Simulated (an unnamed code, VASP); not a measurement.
# What PBE and r²SCAN cost for Ga3AlP4

The system is a crystal of composition Ga3AlP4. A run at the r²SCAN level (8 atoms, 8×8×8 k mesh) needed 24 min in VASP, with 1 MPI rank on an AMD EPYC (Zen 5).

Cell: 8 atoms, space group I4/mmm, edges of 6.281 Å, angles of 132.2°, 132.2° and 69.9°, 16.66 Å³ per atom. Single points with forces and stress, run with VASP 6.6.1. Settings: an 8×8×8 k mesh; no spin polarisation. Hardware for each run: 1 MPI rank on an AMD EPYC (Zen 5).

| Method | Basis | Gap (eV) | Pressure (GPa) | Largest force (eV/Å) | Wall time | Notes |
| --- | --- | --- | --- | --- | --- | --- |
| PBE | PAW (Al, Ga_d, P), 500 eV | none | 1.8 | 0.021 | 5.5 min | also fields on a grid |
| r²SCAN | PAW (Al, Ga_d, P), 550 eV | none | −0.4 | 0.058 | 24 min |  |

No ratio is drawn from the two times, since the runs differ in settings. The time of r²SCAN includes a first step with PBE, which took 5.3 min.

Starting cell: 8 atoms, space group I4/mmm, edges of 6.301 Å, angles of 131.9°, 131.9° and 70.4°, 16.98 Å³ per atom. Relaxation of cell and atoms, computed with the unnamed code. Settings: plane waves to 500 eV with PAW; a 6×6×6 k mesh; no spin polarisation; r²SCAN. Result: relaxed volume 16.66 Å³/atom, no gap.

Each step of the r²SCAN (VASP) run was launched with `mpirun -np 1 vasp_std > vasp.out`.

Times are wall-clock times, each measured once on a shared host, where other jobs can slow it. The unnamed code was a development build of December 2026. The results hold for the settings shown, and need not be converged.
